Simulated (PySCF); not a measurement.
How long does PBE0 take for C3H12N2Si2?

C3H12N2Si2 (SMILES CN[SiH]1CC[SiH2]N1) has 19 atoms, and is taken here as neutral and with spin multiplicity 1. An NMR calculation at the PBE0/pcSseg-1 level (193 basis functions) needed 29 s in PySCF, on 1 thread of an Arm Neoverse V1. Every run below took under a minute.

Neighbour distances include: Si–N 1.72 to 1.73 Å, Si–C 1.90 Å, C–N 1.44 Å, C–C 1.53 Å. NMR calculations with field gradients, computed with PySCF 2.14.0 (with in-house routines). Settings: density fitting. Each run used 1 thread of an Arm Neoverse V1.

Method  Basis                     Mean C shielding (ppm)  Mean H shielding (ppm)  HOMO–LUMO gap (eV)  Wall time
B97-2   6-31G (95 functions)      183.6                   31.00                   7.04                13 s
PBE0    pcSseg-1 (193 functions)  170.7                   29.42                   7.47                29 s

No ratio is drawn from the two times, since the runs differ in settings.

Each time is the wall time of a single run on a shared host, where other jobs can slow it. The results hold for the settings shown, and need not be converged.
